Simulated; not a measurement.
The cost of calculations on ZrOs

The system is a crystal of composition ZrOs. A run at the r²SCAN level (4 atoms, 12×12×8 k mesh) finished in 32 s, on 1 thread of an Arm Neoverse V2. Every run below took under five minutes.

Cell: 4 atoms, space group P6_3/mmc, edges of 4.321, 4.321 and 5.073 Å, angles of 90°, 90° and 120°, 20.51 Å³ per atom. Single points with forces and stress, computed with an electronic-structure code. Settings: a 12×12×8 k mesh; no spin polarisation. Each one ran with 1 thread of an Arm Neoverse V2.

Method  Basis        Gap (eV)  Pressure (GPa)  Wall time  Notes
PBE     PAW, 420 eV  none      0.0             68 s       also bands on a path, DOS, Bader charges, populations and fields on a grid
r²SCAN  PAW, 500 eV  none      −1.9            32 s

No ratio is drawn from the two times, since the runs differ in settings.

Starting cell: 4 atoms, space group P6_3/mmc, edges of 3.779, 3.779 and 5.399 Å, angles of 90°, 90° and 120°, 16.70 Å³ per atom. Relaxation of cell and atoms, computed with an electronic-structure code. Settings: plane waves to 500 eV with PAW; a 6×6×4 k mesh; no spin polarisation. r²SCAN took 36 s on 1 thread of an AMD EPYC 9R45 (Zen 5). Result: relaxed volume 18.16 Å³/atom, no gap.

The r²SCAN (single point) run was launched with:
    dft run input.yaml --threads 1 --pin off --max-ram 2560MiB --backend cpu --events-out ev --progress --plain --runs-dir out

Each time is the wall time of a single run on a shared host, where other jobs can slow it. The times of the program are those of a development build of December 2026. Results belong to these settings; their convergence is not shown here.
